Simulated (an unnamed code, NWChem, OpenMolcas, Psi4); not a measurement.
# SiHF: results and run times by method

SiHF has 3 atoms, and is taken here with a charge of −1 and with spin multiplicity 2. A run at the CCSD(T)/def2-TZVPPD level (105 basis functions) took 29 s in the unnamed code, on 1 thread of an Arm Neoverse V1.

Neighbour distances: Si–F 1.61 Å, Si–H 1.54 Å. Single points, computed with the unnamed code. Settings: unrestricted.

| Method | Basis | Energy (hartree) | Correlation energy (hartree) | Wall time | Hardware | Notes |
| --- | --- | --- | --- | --- | --- | --- |
| BLYP | def2-TZVPPD (105 functions) | −390.00122 | – | 12 s | 1 thread, Arm Neoverse V1 |  |
| PBE | def2-TZVPPD (105 functions) | −389.76340 | – | 6.3 s | 1 thread, Arm Neoverse V1 |  |
| r²SCAN | def2-TZVPPD (105 functions) | −389.93947 | – | 16 s | 1 thread, Arm Neoverse V1 |  |
| HF | def2-TZVPPD (105 functions) | −389.01628 | – | 3.6 s | 1 thread, Arm Neoverse V1 |  |
| B3LYP | def2-TZVPPD (105 functions) | −390.03316 | – | 9.0 s | 1 thread, Arm Neoverse V1 |  |
| PBE0 | def2-TZVPPD (105 functions) | −389.78899 | – | 9.9 s | 1 thread, Arm Neoverse V1 |  |
| ωB97M-V | def2-TZVPPD (105 functions) | −389.95931 | – | 61 s | 1 thread, Arm Neoverse V1 |  |
| B2PLYP | def2-TZVPPD (105 functions) | −389.83431 | – | 10 s | 1 thread, Arm Neoverse V1 | 6 frozen orbitals |
| MP2 | def2-TZVPPD (105 functions) | −389.37925 | −0.36297 | 3.6 s | 1 thread, Arm Neoverse V1 | 6 frozen orbitals |
| RPA@PBE | def2-TZVPPD (105 functions) | −389.58823 | −0.60053 | 9.9 s | 1 thread, Arm Neoverse V1 | 6 frozen orbitals |
| CCSD(T) | def2-TZVPPD (105 functions) | −389.41085 | −0.39458 | 29 s | 1 thread, Arm Neoverse V1 | 6 frozen orbitals |
| CCSDT | STO-3G (15 functions) | −383.99254 | −0.04493 | 0.24 s | 1 thread, AMD EPYC 9R14 (Zen 4) | 6 frozen orbitals |
| CCSDT(Q) | STO-3G (15 functions) | −383.99257 | −0.04496 | 0.36 s | 1 thread, AMD EPYC 9R14 (Zen 4) | 6 frozen orbitals |
| CCSDTQ | STO-3G (15 functions) | −383.99255 | −0.04494 | 20 s | 1 thread, AMD EPYC 9R14 (Zen 4) | 6 frozen orbitals |
| full CI | STO-3G (15 functions) | −383.99254 | – | 0.18 s | 1 thread, AMD EPYC 9R14 (Zen 4) | 6 frozen orbitals |

No ratio to PBE/def2-TZVPPD is drawn for the higher levels, because of different hardware or settings or searches for a lower state. The highest filled level lies above zero in at least one run, where the extra charge is then held only by the finite basis. MP2/def2-TZVPPD gives 92 % of the correlation energy of CCSD(T)/def2-TZVPPD.

The geometry is the same as above. Single points, run with Psi4 1.11. Settings: def2-TZVPPD (105 functions); unrestricted.

| Method | Energy (hartree) | Correlation energy (hartree) | Notes |
| --- | --- | --- | --- |
| PBE | −389.76340 | – |  |
| r²SCAN | −389.93946 | – | also forces |
| HF | −389.01628 | – | also forces |
| PBE0 | −389.78899 | – |  |
| B2PLYP | −389.83431 | – | 6 frozen orbitals; density fitting for correlation |
| MP2 | −389.37925 | −0.36297 | 6 frozen orbitals |
| MP3 | −389.39126 | −0.37499 | 6 frozen orbitals |
| CCSD | −389.39852 | −0.38224 | 6 frozen orbitals |

The highest filled level lies above zero in at least one run, where the extra charge is then held only by the finite basis. MP2 gives 95 % of the correlation energy of CCSD.

The geometry is the same as above. Single points, computed with OpenMolcas 26.06. Settings: def2-TZVPPD (105 functions); unrestricted. Hardware for each run: 1 thread of an AMD EPYC 9R45 (Zen 5).

| Method | Energy (hartree) |
| --- | --- |
| PBE | −389.76340 |
| r²SCAN | −389.93948 |
| HF | −389.01628 |
| PBE0 | −389.78899 |

The highest filled level lies above zero in at least one run, where the extra charge is then held only by the finite basis.

The geometry is the same as above. Single points, computed with NWChem 7.3.0. Settings: unrestricted.

| Method | Basis | Energy (hartree) | Correlation energy (hartree) | Notes |
| --- | --- | --- | --- | --- |
| SVWN5 | 6-311++G(2d,2p) (72 functions) | −388.82481 | – | DKH2 |
| HF | def2-TZVPPD (105 functions) | −389.01628 | – |  |
| PBE0 | def2-TZVPPD (105 functions) | −389.78899 | – |  |
| MP2 | def2-TZVPPD (105 functions) | −389.37925 | −0.36297 | 6 frozen orbitals |

No ratio to SVWN5/6-311++G(2d,2p) is drawn for PBE0/def2-TZVPPD or MP2/def2-TZVPPD, since the runs differ in hardware and settings. The highest filled level lies above zero in at least one run, where the extra charge is then held only by the finite basis.

The CCSD(T)/def2-TZVPPD run was launched with `dft run in.yaml --threads 1 --pin off --max-ram 3480MiB --events-out events.jsonl --progress --plain --runs-dir runs`.

Times are wall-clock times, each measured once on a shared host, where other jobs can slow it. The unnamed code was a development build of December 2026, and later builds may differ in speed. Unless noted, its times include a search for a lower state from other starts. The results hold for the settings shown, and need not be converged.
